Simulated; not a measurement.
# C3HF: results and run times by method

C3HF (SMILES [CH-]=C=[C]F) has 5 atoms, and is taken here with a charge of −1 and with spin multiplicity 2. A run at the CCSD(T)/def2-SVPD level (91 basis functions) took 16 s, on 2 threads of an Arm Neoverse V1. Every run below took under a minute.

Neighbour distances: C–F 1.44 Å, C–C 1.27 to 1.38 Å, C–H 1.08 Å. Single points, run with an electronic-structure code. Settings: unrestricted. Hardware for each run: 2 threads of an Arm Neoverse V1.

| Method | Basis | Energy (hartree) | Correlation energy (hartree) | Wall time | Notes |
| --- | --- | --- | --- | --- | --- |
| PBE0 | def2-TZVPD (160 functions) | −214.46558 | – | 4.2 s | also forces |
| MP2 | def2-TZVPPD (168 functions) | −214.23396 | −0.68116 | 5.4 s | 4 frozen orbitals |
| CCSD(T) | def2-SVPD (91 functions) | −213.92645 | −0.62100 | 16 s | 4 frozen orbitals |

No ratio to PBE0/def2-TZVPD is drawn for MP2/def2-TZVPPD or CCSD(T)/def2-SVPD, since the runs differ in settings. The highest filled level lies above zero in at least one run, where the extra charge is then held only by the finite basis. ⟨S²⟩ of the unrestricted determinant reaches 1.00, against 0.75 for a pure spin state.

Another geometry was used too. Neighbour distances: C–F 1.48 Å, C–C 1.24 to 1.36 Å, C–H 1.06 Å. Single point, computed with an electronic-structure code. Settings: def2-SVPD (91 functions); unrestricted; no search from other starts. r²SCAN-D4 took 1.9 s on 2 threads of an Arm Neoverse V1. Result: energy −214.35065 hartree.

The CCSD(T)/def2-SVPD run was launched with `dft run input.yaml --threads 2 --pin off --max-ram 4350MiB --events-out events.jsonl --progress --plain --runs-dir runs`.

Each time is the wall time of a single run on a host shared with other jobs, which makes it rough. The program was a development build of December 2026, and later builds may differ in speed. Unless noted, its times include a search for a lower state from other starts. The results hold for the settings shown, and need not be converged.
